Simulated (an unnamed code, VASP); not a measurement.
# What PBE and HSE06 cost for FeBrF

The system is a slab of composition FeBrF. A run at the HSE06 level (3 atoms, 6×6×1 k mesh) finished in 2.2 min in the unnamed code, on 4 threads of an Arm Neoverse V1.

Cell: 3 atoms, edges of 3.279, 3.279 and 29.260 Å, angles of 90°, 90° and 120°. Single points with forces, stress and bands on a path, run with the unnamed code. Settings: no spin polarisation. Each one ran with 4 threads of an Arm Neoverse V1.

| Method | Basis | k mesh | Gap (eV) | Largest force (eV/Å) | Wall time | Notes |
| --- | --- | --- | --- | --- | --- | --- |
| PBE | PAW, 420 eV | 12×12×1 | 0.22 | 0.597 | 5.7 s | also fields on a grid |
| r²SCAN | PAW, 500 eV | 12×12×1 | 0.84 | 0.001 | 9.8 s |  |
| HF | PAW, 420 eV | 6×6×1 | 10.99 | 3.738 | 2.4 min |  |
| HSE06 | PAW, 420 eV | 6×6×1 | 3.40 | 1.010 | 2.2 min |  |
| PBE0 | PAW, 420 eV | 6×6×1 | 4.20 | 1.033 | 2.2 min |  |

With matching settings and hardware, PBE0 took about as long as HF.

The cell is the same as above. Single points with forces and stress, computed with VASP 6.6.1. Settings: plane waves to 520 eV with PAW (Br, F, Fe); no spin polarisation.

| Method | k mesh | Gap (eV) | Largest force (eV/Å) |
| --- | --- | --- | --- |
| PBE | 12×12×1 | 0.22 | 0.511 |
| r²SCAN | 12×12×1 | 0.82 | 0.056 |
| HSE06 | 6×6×1 | 3.39 | 1.111 |

From PBE to r²SCAN the gap goes from 0.22 to 0.82 eV.

The starting cell is the same as above. Relaxation of the atoms and part of the cell, run with the unnamed code. Settings: plane waves to 420 eV with PAW; a 6×6×1 k mesh; no spin polarisation. HSE06 took 6.3 min on 4 threads of an Arm Neoverse V1. Result: gap 3.34 eV.

Another structure of this composition, at the start: 3 atoms, edges of 3.295, 3.295 and 29.260 Å, angles of 90°, 90° and 120°. Relaxations of the atoms and part of the cell, computed with the unnamed code. Settings: a 12×12×1 k mesh; no spin polarisation. Hardware for each run: 4 threads of an Arm Neoverse V1.

| Method | Basis | Gap (eV) | Wall time | Notes |
| --- | --- | --- | --- | --- |
| LDA | PAW, 420 eV | 0.32 | 22 s | also fields on a grid |
| r²SCAN | PAW, 500 eV | 0.84 | 42 s |  |

No cost ratio is given, since the runs differ in settings.

The HSE06 (unnamed code, single point) run was launched with `dft run input.yaml --threads 4 --pin off --max-ram 5529MiB --backend cpu --events-out ev --progress --plain --runs-dir out`.

Each time is the wall time of a single run on a host shared with other jobs, which makes it rough. The unnamed code was a development build of December 2026, and later builds may differ in speed. Gaps lie between the cell's highest filled and lowest empty level on the k mesh. Results belong to these settings; their convergence is not shown here.
